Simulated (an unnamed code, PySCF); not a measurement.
# How long does CCSD(T) take for C5H7P?

C5H7P (SMILES C1=CPC=CC1) has 13 atoms, and is taken here as neutral and with spin multiplicity 1. A run at the CCSD(T)/def2-SVP level (123 basis functions) took 17 s in the unnamed code, on 2 threads of an Intel Xeon at 2.7 GHz.

Neighbour distances: C–P 1.82 Å, C–C 1.34 to 1.50 Å, P–H 1.43 Å, C–H 1.10 to 1.11 Å. Single points, computed with the unnamed code. Hardware for each run: 2 threads of an Intel Xeon at 2.7 GHz.
- MP2 (def2-TZVPP, 295 functions; 10 frozen orbitals): 12 s; energy −535.14303 hartree, correlation energy −0.95095 hartree
- CCSD(T) (def2-SVP, 123 functions; 10 frozen orbitals): 17 s; energy −534.73213 hartree, correlation energy −0.87135 hartree

No cost ratio is given, since the runs differ in settings.

Another geometry was used too. Neighbour distances: C–P 1.81 to 1.88 Å, C–C 1.31 to 1.50 Å, P–H 1.56 Å, C–H 1.02 to 1.16 Å. TDDFT calculation with polarisability, computed with PySCF 2.14.0 (with in-house routines). Settings: def2-SVPD (180 functions); density fitting; CAM-B3LYP (5 singlets and 2 triplets). Result: lowest singlet excitation 4.93 eV, HOMO–LUMO gap 8.22 eV.

Another geometry was used too. Neighbour distances: C–P 1.81 Å, C–C 1.33 to 1.50 Å, P–H 1.41 Å, C–H 1.08 to 1.10 Å. Single point, computed with the unnamed code. Settings: def2-SVP (123 functions); no search from other starts. r²SCAN-D4 took 1.7 s on 2 threads of an Intel Xeon at 2.7 GHz. Result: energy −535.65565 hartree.

The CCSD(T)/def2-SVP run was launched with `dft run input.yaml --threads 2 --pin off --max-ram 4350MiB --events-out events.jsonl --progress --plain --runs-dir runs`.

Each time is the wall time of a single run on a host shared with other jobs, which makes it rough. The times of the unnamed code are those of a development build of December 2026. Unless noted, its times include a search for a lower state from other starts. Results belong to these settings; their convergence is not shown here.
